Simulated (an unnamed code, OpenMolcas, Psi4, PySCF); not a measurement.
# What PBE and CCSD(T) cost for CaCl

CaCl (SMILES [Cl][Ca]) has 2 atoms, and is taken here as neutral and with spin multiplicity 4, which need not be its ground state. A run at the CCSD(T)/cc-pVTZ level (77 basis functions) needed 21 s in the unnamed code, on 1 thread of an Arm Neoverse V1.

Neighbour distances: Ca–Cl 2.43 Å. Single points, computed with the unnamed code. Settings: unrestricted.

| Method | Basis | Energy (hartree) | Correlation energy (hartree) | Wall time | Hardware | Notes |
| --- | --- | --- | --- | --- | --- | --- |
| BLYP | STO-3G (22 functions) | −1125.60574 | – | 6.6 s | 1 thread, Intel Xeon Platinum 8488C (Sapphire Rapids) |  |
| PBE | STO-3G (22 functions) | −1125.25331 | – | 6.9 s | 1 thread, Intel Xeon Platinum 8488C (Sapphire Rapids) |  |
| r²SCAN | STO-3G (22 functions) | −1125.67117 | – | 37 s | 1 thread, Intel Xeon Platinum 8488C (Sapphire Rapids) |  |
| HF | STO-3G (22 functions) | −1124.40182 | – | 0.40 s | 1 thread, Intel Xeon Platinum 8488C (Sapphire Rapids) |  |
| B3LYP | STO-3G (22 functions) | −1125.69590 | – | 7.8 s | 1 thread, Intel Xeon Platinum 8488C (Sapphire Rapids) |  |
| HSE06 | STO-3G (22 functions) | −1125.39062 | – | 9.0 s | 1 thread, Intel Xeon Platinum 8488C (Sapphire Rapids) |  |
| PBE0 | STO-3G (22 functions) | −1125.40719 | – | 7.5 s | 1 thread, Intel Xeon Platinum 8488C (Sapphire Rapids) |  |
| B2PLYP | STO-3G (22 functions) | −1125.36092 | – | 4.5 s | 1 thread, Intel Xeon Platinum 8488C (Sapphire Rapids) | 10 frozen orbitals |
| MP2 | STO-3G (22 functions) | −1124.40596 | −0.00414 | 0.74 s | 1 thread, Intel Xeon Platinum 8488C (Sapphire Rapids) | 10 frozen orbitals |
| RPA@PBE | STO-3G (22 functions) | −1124.44136 | −0.04252 | 13 s | 1 thread, Intel Xeon Platinum 8488C (Sapphire Rapids) | 10 frozen orbitals |
| CCSD(T) | cc-pVTZ (77 functions) | −1136.54655 | −0.37077 | 21 s | 1 thread, Arm Neoverse V1 | 10 frozen orbitals |
| full CI | STO-3G (22 functions) | −1124.40954 | – | 1.6 s | 1 thread, Intel Xeon Platinum 8488C (Sapphire Rapids) | 10 frozen orbitals |

No ratio to PBE/STO-3G is drawn for the higher levels, because of different hardware or settings or searches for a lower state.

The geometry is the same as above. Single points, run with PySCF 2.14.0. Settings: unrestricted.

| Method | Basis | Energy (hartree) | Correlation energy (hartree) | Dipole (D) | Hardware | Notes |
| --- | --- | --- | --- | --- | --- | --- |
| BLYP | cc-pVTZ (77 functions) | −1137.64753 | – | 3.64 | 1 thread, Intel Xeon Platinum 8175M (Skylake) |  |
| r²SCAN | STO-3G (22 functions) | −1125.67120 | – | 2.66 | 1 thread, Arm Neoverse V1 |  |
| B3LYP | cc-pVTZ (77 functions) | −1137.67234 | – | 5.39 | 1 thread, Intel Xeon Platinum 8175M (Skylake) |  |
| B2PLYP | cc-pVTZ (77 functions) | −1137.35696 | – | – | 1 thread, Intel Xeon Platinum 8175M (Skylake) | 10 frozen orbitals |
| CCSD(T) | cc-pVTZ (77 functions) | −1136.54252 | −0.37123 | – | 1 thread, Intel Xeon Platinum 8175M (Skylake) | 10 frozen orbitals |
| CCSDT | STO-3G (22 functions) | −1124.40952 | −0.00771 | – | 1 thread, Arm Neoverse V1 | 10 frozen orbitals |

The geometry is the same as above. Single points, run with Psi4 1.11. Settings: unrestricted.

| Method | Basis | Energy (hartree) | Correlation energy (hartree) | Dipole (D) | Hardware | Notes |
| --- | --- | --- | --- | --- | --- | --- |
| PBE | cc-pVTZ (77 functions) | −1137.23208 | – | 3.96 | 1 thread, Intel Xeon 6975P-C (Granite Rapids) |  |
| TPSS | cc-pVTZ (77 functions) | −1137.68264 | – | 3.27 | 1 thread, Intel Xeon 6975P-C (Granite Rapids) |  |
| HF | cc-pVTZ (77 functions) | −1136.17578 | – | 3.47 | 1 thread, Intel Xeon at 2.5 GHz (Skylake/Cascade Lake) |  |
| B3LYP | 6-31G* (42 functions) | −1137.56074 | – | 2.95 | 1 thread, Intel Xeon at 2.5 GHz (Skylake/Cascade Lake) | Cartesian functions; also forces |
| B2PLYP | cc-pVTZ (77 functions) | −1137.33996 | – | – | 1 thread, Intel Xeon at 2.5 GHz (Skylake/Cascade Lake) | 10 frozen orbitals; density fitting for correlation |
| MP2 | cc-pVTZ (77 functions) | −1136.49978 | −0.32400 | – | 1 thread, Intel Xeon at 2.5 GHz (Skylake/Cascade Lake) | 10 frozen orbitals |
| CCSD | cc-pVTZ (77 functions) | −1136.53775 | −0.36197 | – | 1 thread, Intel Xeon at 2.5 GHz (Skylake/Cascade Lake) | 10 frozen orbitals |

MP2/cc-pVTZ gives 90 % of the correlation energy of CCSD/cc-pVTZ.

The geometry is the same as above. Single points, computed with OpenMolcas 26.06. Settings: cc-pVTZ (77 functions). Hardware for each run: 1 thread of an Arm Neoverse V2.

| Method | Energy (hartree) | Dipole (D) | Notes |
| --- | --- | --- | --- |
| PBE | −1137.22648 | 2.32 | unrestricted |
| r²SCAN | −1137.57125 | 2.77 | unrestricted |
| HF | −1136.17578 | 3.47 | unrestricted |
| B3LYP | −1137.67371 | 4.22 | unrestricted |
| CCSD(T) | −1136.54653 | – | 10 frozen orbitals; restricted open-shell |

The CCSD(T)/cc-pVTZ (unnamed code) run was launched with `dft run molecule.yaml --threads 1 --pin off --max-ram 3480MiB --events-out events.jsonl --progress --plain --runs-dir runs`.

Each time is the wall time of a single run on a shared host, where other jobs can slow it. The unnamed code was a development build of December 2026, and later builds may differ in speed. Unless noted, its times include a search for a lower state from other starts. The results hold for the settings shown, and need not be converged.
